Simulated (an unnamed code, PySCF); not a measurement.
What CCSD(T) cost for AlPH3F3

AlPH3F3 (SMILES [F][Al-]([F])([F])[PH3+]) has 8 atoms, and is taken here as neutral and with spin multiplicity 1. A run at the CCSD(T)/def2-TZVPP level (219 basis functions) took 80 s in the unnamed code, on 4 threads of an Arm Neoverse V2.

Neighbour distances: Al–P 2.49 Å, Al–F 1.65 Å, P–H 1.41 Å. Single points, run with the unnamed code. Each one ran with 4 threads of an Arm Neoverse V2.

Method      Basis                       Energy (hartree)  Correlation energy (hartree)  HOMO–LUMO gap (eV)  Dipole (D)  Wall time  Notes
LDA         def2-TZVPP (219 functions)  −881.27506        –                             6.73                –           0.85 s
BLYP-D4     def2-TZVPP (219 functions)  −885.50709        –                             6.77                –           1.4 s
B97M-V      def2-TZVPP (219 functions)  −885.25965        –                             7.30                –           7.0 s
r²SCAN-D4   def2-TZVPP (219 functions)  −885.34630        –                             7.38                5.65        3.3 s      also forces
HSE06-D4    def2-TZVPP (219 functions)  −884.96219        –                             8.38                –           2.3 s
PBE0-D4     def2-TZVPP (219 functions)  −884.98793        –                             9.16                –           2.0 s
r²SCANh-D4  def2-TZVPP (219 functions)  −885.32621        –                             8.27                –           3.6 s
PBE-QIDH    def2-TZVPP (219 functions)  −884.78406        –                             –                   –           3.4 s      13 frozen orbitals
MP2         def2-QZVPP (401 functions)  −884.25570        −1.08976                      –                   –           11 s       13 frozen orbitals
RPA@PBE     def2-TZVPP (219 functions)  −884.61702        −1.55414                      –                   –           3.1 s      13 frozen orbitals
CCSD(T)     def2-TZVPP (219 functions)  −884.18406        −1.05144                      –                   –           80 s       13 frozen orbitals

On like hardware and at like settings, PBE-QIDH/def2-TZVPP took about 2.5 times as long as BLYP-D4/def2-TZVPP, RPA@PBE/def2-TZVPP about 2.3 times and CCSD(T)/def2-TZVPP about 59 times. No ratio to BLYP-D4/def2-TZVPP is drawn for r²SCAN-D4/def2-TZVPP or MP2/def2-QZVPP, since the runs differ in settings.

Neighbour distances: Al–P 2.49 Å, Al–F 1.65 Å, P–H 1.41 Å. Single points, computed with PySCF 2.14.0. Settings: def2-TZVPP (219 functions); density fitting. Hardware for each run: 2 threads of an Intel Xeon Platinum 8259CL (Cascade Lake).

Method     Energy (hartree)  Correlation energy (hartree)  HOMO–LUMO gap (eV)  Dipole (D)  Notes
PBE-D4     −884.93377        –                             6.73                5.54
r²SCAN-D4  −885.34636        –                             7.38                5.66
ωB97M-V    −885.40366        –                             13.34               5.58
B2PLYP     −885.12712        –                             –                   –           13 frozen orbitals
MP2        −884.12835        −0.99584                      –                   –           13 frozen orbitals
CCSD(T)    −884.18470        −1.05219                      –                   –           13 frozen orbitals

MP2 gives 95 % of the correlation energy of CCSD(T).

Neighbour distances at the start: Al–P 2.45 Å, Al–F 1.65 Å, P–H 1.38 Å. Geometry optimisations, computed with the unnamed code. Settings: def2-SVP (93 functions); no search from other starts.

Method     Energy (hartree)  HOMO–LUMO gap (eV)  Dipole (D)  Wall time  Hardware
r²SCAN-D4  −884.74951        7.48                5.79        9.0 s      4 threads, Arm Neoverse V2
B3LYP-D4   −884.97259        8.83                5.73        10 s       2 threads, Intel Xeon Platinum 8375C (Ice Lake)

No ratio is drawn from the two times, since the runs differ in hardware.

The CCSD(T)/def2-TZVPP (unnamed code) run was launched with:
    dft run in.yaml --threads 4 --pin off --events-out ev --progress --plain --max-ram 10444MiB

Each time is the wall time of a single run on a shared host, where other jobs can slow it. The times of the unnamed code are those of a development build of December 2026. Unless noted, its times include a search for a lower state from other starts. The results hold for the settings shown, and need not be converged.
